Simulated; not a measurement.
# The cost of calculations on C22H66Si10

C22H66Si10 (SMILES C[Si](C)(C)[Si](C)(C)[Si](C)(C)[Si](C)(C)[Si](C)(C)[Si](C)(C)[Si](C)(C)[Si](C)(C)[Si](C)(C)[Si](C)(C)C) has 98 atoms, and is taken here as neutral and with spin multiplicity 1. A run at the PBE0-D4/def2-SVP level (818 basis functions) finished in 15 s, on one NVIDIA H100 GPU and 4 threads of an AMD EPYC 7R13 (Zen 3), building on an earlier run. Every run below took under a minute.

Neighbour distances: Si–Si 2.35 to 2.37 Å, Si–C 1.89 to 1.91 Å, C–H 1.10 Å. Single points, computed with an electronic-structure code. Settings: def2-SVP (818 functions); no search from other starts; density fitting; started from an earlier run. Each run used one NVIDIA H100 GPU and 4 threads of an AMD EPYC 7R13 (Zen 3).

| Method | Energy (hartree) | HOMO–LUMO gap (eV) | Dipole (D) | Wall time | Notes |
| --- | --- | --- | --- | --- | --- |
| PBE-D4 | −3769.09047 | 4.50 | – | 4.8 s |  |
| r²SCAN-D4 | −3770.99268 | 4.86 | – | 6.0 s |  |
| PBE0-D4 | −3769.59809 | 6.24 | 0.07 | 15 s | also forces |

No ratio to PBE-D4 is drawn for r²SCAN-D4 or PBE0-D4, because of different settings or a start from an earlier run.

The PBE0-D4 run was launched with `dft run in.yaml --threads 4 --pin off --events-out ev --progress --plain --max-ram 41984MiB --backend cuda --devices 0, --max-vram 37GiB`.

Each time is the wall time of a single run on a shared host, where other jobs can slow it. Other jobs may have used the GPU too. The program was a development build of December 2026, and later builds may differ in speed. Results belong to these settings; their convergence is not shown here.
